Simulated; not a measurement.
# The cost of calculations on Na32SiF31

The system is a supercell of composition Na32SiF31 with a charge of −3 per cell. A run at the HSE06 level (64 atoms, 1×1×1 shifted k mesh) needed 40 s, on one NVIDIA H100 GPU and 2 threads of an AMD EPYC 7R13 (Zen 3). Every run below took under a minute.

Cell: 64 atoms, edges of 9.260 Å, angles of 90°, 12.41 Å³ per atom. Single point with forces, populations and analysis of states, run with an electronic-structure code. Settings: plane waves to 420 eV with PAW; a 1×1×1 shifted k mesh; no spin polarisation; symmetry off. HSE06 took 40 s on one NVIDIA H100 GPU and 2 threads of an AMD EPYC 7R13 (Zen 3). Result: gap 1.46 eV, largest force 0.195 eV/Å.

Starting cell: 64 atoms, edges of 9.260 Å, angles of 90°, 12.41 Å³ per atom. Its atoms' positions may differ from those above. Relaxation of the atoms, computed with an electronic-structure code. Further output: populations. Settings: plane waves to 420 eV with PAW; a 1×1×1 shifted k mesh; no spin polarisation; symmetry off. PBEsol took 20 s on one NVIDIA H100 GPU and 2 threads of an AMD EPYC 7R13 (Zen 3). Result: gap 0.86 eV.

The HSE06 run was launched with `dft run in.yaml --threads 2 --pin off --max-ram 20900MiB --runs-dir r --events-out ev --progress --plain --backend cuda --devices 0, --max-vram 18GiB`.

Times are wall-clock times, each measured once on a host shared with other jobs, which makes it rough. Other jobs may have used the GPU too. The program was a development build of December 2026, and later builds may differ in speed. Gaps lie between the cell's highest filled and lowest empty level on the k mesh. Results belong to these settings; their convergence is not shown here.
